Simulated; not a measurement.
How long does PBE0 take for C25H22S5?

C25H22S5 has 52 atoms, and is taken here with a charge of +1 and with spin multiplicity 2. A run at the PBE0-D4/def2-TZVP level (1092 basis functions) finished in 33 s, on one NVIDIA H100 GPU and 2 threads of an AMD EPYC 7R13 (Zen 3). Every run below took under a minute.

Neighbour distances: C–S 1.72 to 1.75 Å, C–C 1.37 to 1.50 Å, C–H 1.09 to 1.10 Å. Single points, computed with an electronic-structure code. Settings: def2-TZVP (1092 functions); unrestricted; no search from other starts; density fitting. Each run used one NVIDIA H100 GPU and 2 threads of an AMD EPYC 7R13 (Zen 3).

Method   Energy (hartree)  Wall time  Notes
PBE-D4   −2955.07675       24 s       started from an earlier run
B97M-V   −2956.65270       37 s       started from an earlier run
PBE0-D4  −2955.29703       33 s

No ratio to PBE-D4 is drawn for B97M-V or PBE0-D4, because of different settings or a start from an earlier run.

The PBE0-D4 run was launched with:
    dft run in.yaml --threads 2 --pin off --events-out ev --progress --plain --max-ram 32768MiB --backend cuda --devices 0, --max-vram 18GiB

Each time is the wall time of a single run on a shared host, where other jobs can slow it. Other jobs may have used the GPU too. The times of the program are those of a development build of December 2026. The results hold for the settings shown, and need not be converged.
